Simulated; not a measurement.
# How long does CCSD(T) take for MoPt3?

MoPt3 has 4 atoms, and is taken here as neutral and with spin multiplicity 1. A run at the CCSD(T)/def2-SVP level (127 basis functions) needed 2.4 min, on 4 threads of an Arm Neoverse V2, building on an earlier run. Every run below took under five minutes.

Neighbour distances: Mo–Pt 2.24 Å. Single points, computed with an electronic-structure code. Settings: no search from other starts; core potential; started from an earlier run. Hardware for each run: 4 threads of an Arm Neoverse V2.

| Method | Basis | Energy (hartree) | Correlation energy (hartree) | HOMO–LUMO gap (eV) | Dipole (D) | Wall time | Notes |
| --- | --- | --- | --- | --- | --- | --- | --- |
| LDA | def2-TZVP (160 functions) | −425.72356 | – | 0.60 | – | 1.6 s |  |
| PBE-D4 | def2-TZVP (160 functions) | −426.49936 | – | 0.57 | – | 2.8 s |  |
| r²SCAN-D4 | def2-TZVP (160 functions) | −426.48338 | – | 0.80 | 0.75 | 7.0 s | also forces |
| HSE06-D4 | def2-TZVP (160 functions) | −426.20762 | – | 1.29 | – | 3.9 s |  |
| PBE0-D4 | def2-TZVP (160 functions) | −426.20526 | – | 2.03 | – | 4.0 s |  |
| ωB97M-V | def2-TZVP (160 functions) | −425.79700 | – | 5.97 | – | 23 s |  |
| PBE-QIDH | def2-TZVP (160 functions) | −425.58917 | – | – | – | 8.5 s | no frozen orbitals |
| MP2 | def2-TZVP (160 functions) | −424.60969 | −2.01832 | – | – | 15 s | no frozen orbitals |
| RPA@PBE | def2-TZVP (160 functions) | −424.96444 | −2.51824 | – | – | 7.0 s | no frozen orbitals |
| CCSD(T) | def2-SVP (127 functions) | −424.14639 | −1.60109 | – | – | 2.4 min | no frozen orbitals |

No ratio to PBE-D4/def2-TZVP is drawn for the higher levels, because of different settings or a start from an earlier run. The T1 diagnostic reaches 0.088, so coupled cluster is less dependable here than usual.

The CCSD(T)/def2-SVP run was launched with `dft run in.yaml --threads 4 --pin off --events-out ev --progress --plain --max-ram 3916MiB`.

Times are wall-clock times, each measured once on a shared host, where other jobs can slow it. The times of the program are those of a development build of December 2026. The results hold for the settings shown, and need not be converged.
